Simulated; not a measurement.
# CH4FISi2 at 11 levels of theory: results, times and hardware

CH4FISi2 has 9 atoms, and is taken here as neutral and with spin multiplicity 1. A run at the CCSD(T)/def2-TZVPP level (252 basis functions) took 4.2 min, on 4 threads of an Arm Neoverse V2.

Neighbour distances include: Si–I 2.52 Å, Si–Si 2.63 Å, Si–C 1.88 to 1.94 Å, C–F 1.39 Å. Single points, run with an electronic-structure code. Settings: core potential. Each run used 4 threads of an Arm Neoverse V2.

| Method | Basis | Energy (hartree) | Correlation energy (hartree) | HOMO–LUMO gap (eV) | Dipole (D) | Wall time | Notes |
| --- | --- | --- | --- | --- | --- | --- | --- |
| BLYP-D4 | def2-TZVPP (252 functions) | −1017.03813 | – | 2.94 | – | 2.4 s |  |
| revPBE-D4 | def2-TZVPP (252 functions) | −1017.00893 | – | 2.94 | – | 2.3 s |  |
| B97M-V | def2-TZVPP (252 functions) | −1016.90467 | – | 3.34 | – | 10 s |  |
| r²SCAN-D4 | def2-TZVPP (252 functions) | −1017.10374 | – | 3.25 | 1.78 | 5.5 s | also forces |
| HSE06-D4 | def2-TZVPP (252 functions) | −1016.71946 | – | 3.97 | – | 4.1 s |  |
| PBE0-D4 | def2-TZVPP (252 functions) | −1016.74063 | – | 4.72 | – | 3.8 s |  |
| r²SCANh-D4 | def2-TZVPP (252 functions) | −1017.08254 | – | 3.92 | – | 6.5 s |  |
| B2PLYP | def2-TZVPP (252 functions) | −1016.60128 | – | – | – | 7.0 s | 16 frozen orbitals |
| MP2 | def2-QZVPP (456 functions) | −1015.60230 | −1.37321 | – | – | 24 s | 16 frozen orbitals |
| RPA@PBE | def2-TZVPP (252 functions) | −1015.84123 | −1.70785 | – | – | 7.0 s | 16 frozen orbitals |
| CCSD(T) | def2-TZVPP (252 functions) | −1015.39892 | −1.19443 | – | – | 4.2 min | 16 frozen orbitals |

On like hardware and at like settings, B2PLYP/def2-TZVPP took about 2.9 times as long as BLYP-D4/def2-TZVPP, RPA@PBE/def2-TZVPP about 2.9 times and CCSD(T)/def2-TZVPP about 100 times. No ratio to BLYP-D4/def2-TZVPP is drawn for r²SCAN-D4/def2-TZVPP or MP2/def2-QZVPP, since the runs differ in settings.

The CCSD(T)/def2-TZVPP run was launched with `dft run in.yaml --threads 4 --pin off --events-out ev --progress --plain --max-ram 10444MiB`.

Times are wall-clock times, each measured once on a shared host, where other jobs can slow it. The times of the program are those of a development build of December 2026. Unless noted, its times include a search for a lower state from other starts. The results hold for the settings shown, and need not be converged.
